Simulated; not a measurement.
# The cost of calculations on CGe3

CGe3 has 4 atoms, and is taken here as neutral and with spin multiplicity 5, which need not be its ground state. A run at the MP2/def2-TZVP level (175 basis functions) finished in 6.5 s, on 4 threads of an Arm Neoverse V2, building on an earlier run. Every run below took under a minute.

Neighbour distances: Ge–Ge 2.86 Å, Ge–C 1.93 to 1.96 Å. Single points, run with an electronic-structure code. Settings: def2-TZVP (175 functions); unrestricted; no search from other starts; started from an earlier run. Each run used 4 threads of an Arm Neoverse V2.
- PBE-D4: 3.6 s; energy −6267.98443 hartree
- r²SCAN-D4: 11 s; energy −6268.90523 hartree
- HF: 5.5 s; energy −6263.82823 hartree
- CAM-B3LYP-D4: 10 s; energy −6269.27580 hartree
- PBE0-D4: 9.0 s; energy −6268.12510 hartree
- MP2 (28 frozen orbitals): 6.5 s; energy −6264.59802 hartree, correlation energy −0.76979 hartree

No ratio to PBE-D4 is drawn for the higher levels, because of a start from an earlier run. ⟨S²⟩ of the unrestricted determinant reaches 6.42, against 6.00 for a pure spin state.

The MP2 run was launched with `dft run in.yaml --threads 4 --pin off --events-out ev --progress --plain --max-ram 4787MiB`.

Each time is the wall time of a single run on a shared host, where other jobs can slow it. The times of the program are those of a development build of December 2026. The results hold for the settings shown, and need not be converged.
